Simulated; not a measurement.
# What PBE and r²SCAN cost for Be12Fe

The system is a crystal of composition Be12Fe. A run at the r²SCAN level (13 atoms, 9×9×9 k mesh) took 3.3 min, on 1 thread of an Arm Neoverse V1. Every run below took under five minutes.

Cell: 13 atoms, space group I4/mmm, edges of 5.473 Å, angles of 98.2°, 98.2° and 135.7°, 8.15 Å³ per atom. Single points with forces, stress and populations, run with an electronic-structure code.

| Method | Basis | k mesh | Gap (eV) | Pressure (GPa) | Largest force (eV/Å) | Net moment (μB) | Wall time | Hardware | Notes |
| --- | --- | --- | --- | --- | --- | --- | --- | --- | --- |
| PBE | PAW, 420 eV | 10×10×10 | none | −2.4 | 0.270 | – | 3.1 s | 4 threads, Intel Xeon 6975P-C (Granite Rapids) | no spin polarisation |
| r²SCAN | PAW, 500 eV | 9×9×9 | none | −0.5 | 0.086 | 1.60 | 3.3 min | 1 thread, Arm Neoverse V1 | spin-polarised; also field gradients |

No cost ratio is given, since the runs differ in hardware and settings.

The r²SCAN run was launched with `dft run input.yaml --threads 1 --pin off --max-ram 2560MiB --backend cpu --events-out ev --progress --plain --runs-dir out`.

Each time is the wall time of a single run on a shared host, where other jobs can slow it. The program was a development build of December 2026, and later builds may differ in speed. With spin, its times can include a search for a lower state. Results belong to these settings; their convergence is not shown here.
